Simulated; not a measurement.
# What PBE and r²SCAN cost for CaHf7O15

The system is a periodic cell of composition CaHf7O15. A relaxation of cell and atoms at the r²SCAN level (23 atoms, 2×4×4 k mesh) finished in 6.4 min, on 8 threads of an Intel Xeon Platinum 8259CL (Cascade Lake).

Starting cell: 23 atoms, space group Cm, edges of 10.064, 5.032 and 5.032 Å, angles of 90°, 11.08 Å³ per atom. Relaxations of cell and atoms, computed with an electronic-structure code. Settings: a 2×4×4 k mesh; no spin polarisation.
- PBE (plane waves to 420 eV with PAW (an earlier set)): 99 s on 8 threads of an Intel Xeon 6975P-C (Granite Rapids); relaxed volume 11.90 Å³/atom, gap 3.97 eV
- PBEsol (plane waves to 420 eV with PAW (an earlier set)): 1.7 min on 8 threads of an Intel Xeon 6975P-C (Granite Rapids); relaxed volume 11.49 Å³/atom, gap 3.95 eV
- r²SCAN (plane waves to 500 eV with PAW (an earlier set)): 6.4 min on 8 threads of an Intel Xeon Platinum 8259CL (Cascade Lake); relaxed volume 11.61 Å³/atom, gap 4.55 eV

No ratio to PBE is drawn for r²SCAN, since the runs differ in hardware and settings.

The r²SCAN run was launched with `dft run input.yaml --threads 8 --pin off --max-ram 24576MiB --backend cpu --events-out ev --progress --plain --runs-dir out`.

Each time is the wall time of a single run on a shared host, where other jobs can slow it. The program was a development build of December 2026, and later builds may differ in speed. Gaps are read on the k mesh, which can miss the band edges. Results belong to these settings; their convergence is not shown here.
